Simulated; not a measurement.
# Timings for C4H7FS: PBE, CCSD(T) and more

C4H7FS (SMILES C=CCC(F)S) has 13 atoms, and is taken here as neutral and with spin multiplicity 1. A run at the CCSD(T)/def2-TZVPP level (295 basis functions) needed 4.6 s, on one NVIDIA H100 GPU and 2 threads of an AMD EPYC 7R13 (Zen 3).

Neighbour distances include: C–S 1.80 Å, C–F 1.38 Å, C–C 1.32 to 1.52 Å, S–H 1.34 Å. Single points, computed with an electronic-structure code. Each one ran with one NVIDIA H100 GPU and 2 threads of an AMD EPYC 7R13 (Zen 3).

| Method | Basis | Energy (hartree) | Correlation energy (hartree) | HOMO–LUMO gap (eV) | Dipole (D) | Wall time | Notes |
| --- | --- | --- | --- | --- | --- | --- | --- |
| PBE-D4 | def2-TZVPP (295 functions) | −654.28933 | – | 4.80 | 1.69 | 2.9 s | also forces |
| r²SCAN-D4 | def2-TZVPP (295 functions) | −654.59634 | – | 5.31 | 1.76 | 2.9 s | also forces |
| B3LYP-D4 | def2-TZVPP (295 functions) | −654.80063 | – | 6.60 | 1.75 | 1.8 s | also forces |
| PBE0-D4 | def2-TZVPP (295 functions) | −654.34114 | – | 7.07 | – | 2.1 s |  |
| ωB97X-V | def2-TZVPP (295 functions) | −654.62234 | – | 11.70 | – | 2.2 s |  |
| B2PLYP | def2-TZVPP (295 functions) | −654.43211 | – | – | – | 2.4 s | 10 frozen orbitals |
| MP2 | def2-QZVPP (565 functions) | −653.79771 | −1.17402 | – | – | 4.6 s | 10 frozen orbitals |
| CCSD(T) | def2-TZVPP (295 functions) | −653.79175 | −1.19066 | – | – | 4.6 s | 10 frozen orbitals |

No ratio to PBE-D4/def2-TZVPP is drawn for the higher levels, because of different settings or a GPU on a shared host.

The CCSD(T)/def2-TZVPP run was launched with `dft run in.yaml --threads 2 --pin off --events-out ev --progress --plain --max-ram 22528MiB --backend cuda --devices 0, --max-vram 18GiB`.

Times are wall-clock times, each measured once on a host shared with other jobs, which makes it rough. Other jobs may have used the GPU too. The times of the program are those of a development build of December 2026. Unless noted, its times include a search for a lower state from other starts. The results hold for the settings shown, and need not be converged.
